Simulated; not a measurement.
# Timings for WGe: PBE, CCSD(T) and more

WGe has 2 atoms, and is taken here with a charge of +1 and with spin multiplicity 2. A run at the CCSD(T)/def2-QZVPP level (170 basis functions) took 62 s, on one NVIDIA H100 GPU and 2 threads of an AMD EPYC 7R13 (Zen 3).

Neighbour distances: W–Ge 2.25 Å. Single points, computed with an electronic-structure code. Settings: core potential.

| Method | Basis | Energy (hartree) | Correlation energy (hartree) | Wall time | Hardware | Notes |
| --- | --- | --- | --- | --- | --- | --- |
| PBE | def2-SVP (64 functions) | −2143.10477 | – | 2.3 min | 1 thread, Arm Neoverse V2 | unrestricted |
| r²SCAN | def2-SVP (64 functions) | −2143.40469 | – | 3.7 min | 1 thread, Arm Neoverse V2 | unrestricted |
| HF | def2-SVP (64 functions) | −2141.12316 | – | 27 s | 1 thread, Arm Neoverse V2 | unrestricted |
| B3LYP | def2-SVP (64 functions) | −2143.44399 | – | 38 s | 1 thread, Arm Neoverse V2 | unrestricted |
| PBE0 | def2-SVP (64 functions) | −2143.09999 | – | 37 s | 1 thread, Arm Neoverse V2 | unrestricted |
| ωB97M-V | def2-SVP (64 functions) | −2143.15976 | – | 5.6 min | 1 thread, Arm Neoverse V2 | unrestricted |
| PBE-QIDH | def2-SVP (64 functions) | −2142.49957 | – | 74 s | 1 thread, Arm Neoverse V2 | 18 frozen orbitals; unrestricted |
| MP2 | def2-SVP (64 functions) | −2141.25100 | −0.12784 | 32 s | 1 thread, Arm Neoverse V2 | 18 frozen orbitals; unrestricted |
| RPA@PBE | def2-SVP (64 functions) | −2141.39048 | −0.33836 | 73 s | 1 thread, Arm Neoverse V2 | 18 frozen orbitals; unrestricted |
| CCSD(T) | def2-SVP (64 functions) | −2141.28994 | −0.22458 | 68 s | 1 thread, Arm Neoverse V2 | 18 frozen orbitals; restricted open-shell |
| CCSD(T) | def2-QZVPP (170 functions) | −2141.66188 | −0.27708 | 62 s | 1 × NVIDIA H100 + 2 threads, AMD EPYC 7R13 (Zen 3) | 18 frozen orbitals; restricted open-shell |

No ratio to PBE/def2-SVP is drawn for the higher levels, because of different hardware or settings or searches for a lower state. ⟨S²⟩ of the unrestricted determinant reaches 3.09, against 0.75 for a pure spin state. The T1 diagnostic reaches 0.074, so coupled cluster is less dependable here than usual.

Another geometry was used too. Neighbour distances: W–Ge 2.46 Å. Single points, computed with an electronic-structure code. Settings: def2-TZVPP (104 functions); unrestricted; core potential. Hardware for each run: one NVIDIA H100 GPU and 2 threads of an AMD EPYC 7R13 (Zen 3).

| Method | Energy (hartree) | Correlation energy (hartree) | Wall time | Notes |
| --- | --- | --- | --- | --- |
| PBE | −2143.38377 | – | 28 s |  |
| RPA@PBE | −2141.73346 | −0.39407 | 22 s | 18 frozen orbitals |

No ratio is drawn from the two times, because of searches for a lower state. ⟨S²⟩ of the unrestricted determinant reaches 2.37, against 0.75 for a pure spin state.

The CCSD(T)/def2-QZVPP run was launched with `dft run in.yaml --threads 2 --pin off --events-out ev --progress --plain --max-ram 24576MiB --backend cuda --devices 0, --max-vram 18GiB`.

Each time is the wall time of a single run on a shared host, where other jobs can slow it. Other jobs may have used the GPU too. The program was a development build of December 2026, and later builds may differ in speed. Unless noted, its times include a search for a lower state from other starts. The results hold for the settings shown, and need not be converged.
